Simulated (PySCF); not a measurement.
How long does PBE0 take for C5H10F2S?

C5H10F2S (SMILES CCSCCC(F)F) has 18 atoms, and is taken here as neutral and with spin multiplicity 1. An NMR calculation at the PBE0/6-31++G** level (208 basis functions) needed 31 s in PySCF, on 1 thread of an Arm Neoverse V2.

Neighbour distances: C–S 1.83 Å, C–F 1.35 to 1.36 Å, C–C 1.52 Å, C–H 1.09 to 1.10 Å. NMR calculations, computed with PySCF 2.14.0 (with in-house routines). Settings: density fitting. Each run used 1 thread of an Arm Neoverse V2.

Method  Basis                      Mean C shielding (ppm)  Mean H shielding (ppm)  HOMO–LUMO gap (eV)  Wall time  Notes
PW91    pcSseg-1 (193 functions)   130.3                   29.07                   5.06                34 s
B3LYP   def2-SVP (166 functions)   145.6                   29.55                   7.01                22 s       also field gradients
PBE0    6-31++G** (208 functions)  151.6                   29.27                   6.46                31 s

No ratio to PW91/pcSseg-1 is drawn for B3LYP/def2-SVP or PBE0/6-31++G**, since the runs differ in settings.

Each time is the wall time of a single run on a host shared with other jobs, which makes it rough. The results hold for the settings shown, and need not be converged.
